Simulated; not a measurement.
# Timings for C5H6Cl2F2: r²SCAN and PBE0

C5H6Cl2F2 (SMILES FC(F)(Cl)CCC=CCl) has 15 atoms, and is taken here as neutral and with spin multiplicity 3, which need not be its ground state. A run at the PBE0/def2-SVPD level (248 basis functions) took 15 s, on 4 threads of an Arm Neoverse V1. Every run below took under a minute.

Neighbour distances: C–Cl 1.74 to 1.81 Å, C–F 1.34 to 1.35 Å, C–C 1.33 to 1.53 Å, C–H 1.09 to 1.10 Å. Single point, computed with an electronic-structure code. Settings: def2-SVPD (248 functions); unrestricted. PBE0 took 15 s on 4 threads of an Arm Neoverse V1. Result: energy −1312.80444 hartree.

Another geometry was used too. Neighbour distances: C–Cl 1.72 to 1.79 Å, C–F 1.35 Å, C–C 1.32 to 1.53 Å, C–H 1.08 to 1.09 Å. Single point, run with an electronic-structure code. Settings: def2-SVP (164 functions); unrestricted; no search from other starts. r²SCAN-D4 took 6.3 s on 4 threads of an Arm Neoverse V1. Result: energy −1313.22899 hartree.

The PBE0/def2-SVPD run was launched with `dft run input.yaml --threads 4 --pin off --max-ram 7830MiB --events-out events.jsonl --progress --plain --runs-dir runs`.

Times are wall-clock times, each measured once on a shared host, where other jobs can slow it. The times of the program are those of a development build of December 2026. Unless noted, its times include a search for a lower state from other starts. The results hold for the settings shown, and need not be converged.
